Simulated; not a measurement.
GaAlHO at 13 levels of theory: results, times and hardware

GaAlHO has 4 atoms, and is taken here as neutral and with spin multiplicity 4, which need not be its ground state. A run at the CCSDT(Q)/cc-pVDZ level (64 basis functions) took 2.0 min, on 1 thread of an Arm Neoverse V2.

Neighbour distances: Ga–Al 2.39 Å, Ga–O 1.83 Å, Al–H 1.59 Å. Single points, run with an electronic-structure code. Settings: unrestricted.

Method    Basis                    Energy (hartree)  Correlation energy (hartree)  Wall time  Hardware                                            Notes
LDA       cc-pVDZ (64 functions)   −2238.30596       –                             14 s       1 thread, Arm Neoverse V2
PBE       cc-pVDZ (64 functions)   −2242.44326       –                             19 s       1 thread, Arm Neoverse V2
r²SCAN    cc-pVDZ (64 functions)   −2242.87839       –                             38 s       1 thread, Arm Neoverse V2
HF        cc-pVDZ (64 functions)   −2240.50324       –                             9.5 s      1 thread, Arm Neoverse V2
B3LYP     cc-pVDZ (64 functions)   −2243.01831       –                             13 s       1 thread, Arm Neoverse V2
HSE06     cc-pVDZ (64 functions)   −2242.49519       –                             14 s       1 thread, Arm Neoverse V2
PBE0      cc-pVDZ (64 functions)   −2242.50458       –                             13 s       1 thread, Arm Neoverse V2
B2PLYP    cc-pVDZ (64 functions)   −2242.34636       –                             24 s       1 thread, Arm Neoverse V2                           20 frozen orbitals
MP2       cc-pVDZ (64 functions)   −2240.75249       −0.24924                      13 s       1 thread, Arm Neoverse V2                           15 frozen orbitals; also forces
RPA@PBE   cc-pVDZ (64 functions)   −2240.90336       −0.44631                      26 s       1 thread, Arm Neoverse V2                           20 frozen orbitals
CCSD(T)   cc-pVDZ (64 functions)   −2240.77577       −0.27253                      39 s       1 thread, Arm Neoverse V2                           20 frozen orbitals
CCSD(T)   cc-pVTZ (121 functions)  −2240.94917       −0.34060                      20 s       1 × NVIDIA H100 + 2 threads, AMD EPYC 7R13 (Zen 3)  20 frozen orbitals; also forces
BCCD(T)   cc-pVDZ (64 functions)   −2240.77584       −0.27260                      40 s       1 thread, Arm Neoverse V2                           20 frozen orbitals
CCSDT(Q)  cc-pVDZ (64 functions)   −2240.77839       −0.27514                      2.0 min    1 thread, Arm Neoverse V2                           20 frozen orbitals

No ratio to PBE/cc-pVDZ is drawn for the higher levels, because of different hardware or settings or searches for a lower state. CCSDT(Q)/cc-pVDZ lies 2.62 millihartree below CCSD(T)/cc-pVDZ.

The CCSDT(Q)/cc-pVDZ run was launched with:
    dft run in.yaml --threads 1 --pin off --events-out ev --progress --plain --max-ram 2393MiB

Times are wall-clock times, each measured once on a host shared with other jobs, which makes it rough. Other jobs may have used the GPU too. The times of the program are those of a development build of December 2026. Unless noted, its times include a search for a lower state from other starts. The results hold for the settings shown, and need not be converged.
